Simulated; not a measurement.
# What r²SCAN and CCSD(T) cost for C4H8SSe

C4H8SSe (SMILES CC1(S)C[Se]C1) has 14 atoms, and is taken here as neutral and with spin multiplicity 1. A run at the CCSD(T)/def2-SVP level (146 basis functions) needed 37 s, on 4 threads of an Arm Neoverse V1. Every run below took under a minute.

Neighbour distances include: C–Se 2.00 Å, C–S 1.84 Å, C–C 1.53 to 1.54 Å, S–H 1.35 Å. Single points, computed with an electronic-structure code. Each run used 4 threads of an Arm Neoverse V1.
- MP2 (def2-TZVPP, 326 functions; 18 frozen orbitals): 11 s; energy −2954.68696 hartree, correlation energy −1.14320 hartree
- CCSD(T) (def2-SVP, 146 functions; 18 frozen orbitals): 37 s; energy −2953.96409 hartree, correlation energy −1.02818 hartree

No cost ratio is given, since the runs differ in settings.

Another geometry was used too. Neighbour distances include: C–Se 1.98 Å, C–S 1.84 Å, C–C 1.52 to 1.53 Å, S–H 1.33 Å. Single point, run with an electronic-structure code. Settings: def2-SVP (146 functions); no search from other starts. r²SCAN-D4 took 2.4 s on 4 threads of an Arm Neoverse V1. Result: energy −2956.30652 hartree.

The CCSD(T)/def2-SVP run was launched with `dft run input.yaml --threads 4 --pin off --max-ram 7830MiB --events-out events.jsonl --progress --plain --runs-dir runs`.

Each time is the wall time of a single run on a shared host, where other jobs can slow it. The program was a development build of December 2026, and later builds may differ in speed. Unless noted, its times include a search for a lower state from other starts. The results hold for the settings shown, and need not be converged.
